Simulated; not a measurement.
# K3Ag3As2: results and run times by method

The system is a crystal of composition K3Ag3As2. A run at the HSE06 level (8 atoms, 4×4×4 k mesh) finished in 1.7 min, on one NVIDIA H100 GPU and 2 threads of an AMD EPYC 7R13 (Zen 3).

Cell: 8 atoms, space group R-3m, edges of 7.935 Å, angles of 44.3°, 27.66 Å³ per atom. Single points with forces and stress, computed with an electronic-structure code. Settings: no spin polarisation.
- PBE (plane waves to 420 eV with PAW; 6×6×6 mesh; also bands on a path): 16 s on 2 threads of an AMD EPYC 7R13 (Zen 3); gap 1.14 eV, pressure 1.2 GPa, largest force 0.181 eV/Å
- r²SCAN (plane waves to 500 eV with PAW; 4×4×4 mesh): 13 s on 2 threads of an Arm Neoverse V2; gap 1.39 eV, pressure 0.0 GPa, largest force 0.002 eV/Å
- HSE06 (plane waves to 420 eV with PAW; 4×4×4 mesh; also bands on a path and fields on a grid): 1.7 min on one NVIDIA H100 GPU and 2 threads of an AMD EPYC 7R13 (Zen 3); gap 1.72 eV, pressure 0.7 GPa, largest force 0.067 eV/Å
- PBE0 (plane waves to 420 eV with PAW; 4×4×4 mesh; also bands on a path): 1.8 min on one NVIDIA H100 GPU and 2 threads of an AMD EPYC 7R13 (Zen 3); gap 2.34 eV, pressure 0.7 GPa, largest force 0.066 eV/Å

No ratio to PBE is drawn for r²SCAN, HSE06 or PBE0, since the runs differ in hardware and settings.

Starting cell: 8 atoms, space group R-3m, edges of 7.978 Å, angles of 44.9°, 28.74 Å³ per atom. Relaxation of cell and atoms, run with an electronic-structure code. Settings: plane waves to 500 eV with PAW; a 4×4×4 k mesh; no spin polarisation. r²SCAN took 46 s on 2 threads of an AMD EPYC 7R13 (Zen 3). Result: relaxed volume 27.66 Å³/atom, gap 1.39 eV.

The r²SCAN (relaxation) run was launched with `dft run input.yaml --threads 2 --pin off --max-ram 29491MiB --backend cpu --events-out ev --progress --plain --runs-dir out`.

Each time is the wall time of a single run on a host shared with other jobs, which makes it rough. Other jobs may have used the GPU too. The program was a development build of December 2026, and later builds may differ in speed. Gaps are read on the k mesh, which can miss the band edges. The results hold for the settings shown, and need not be converged.
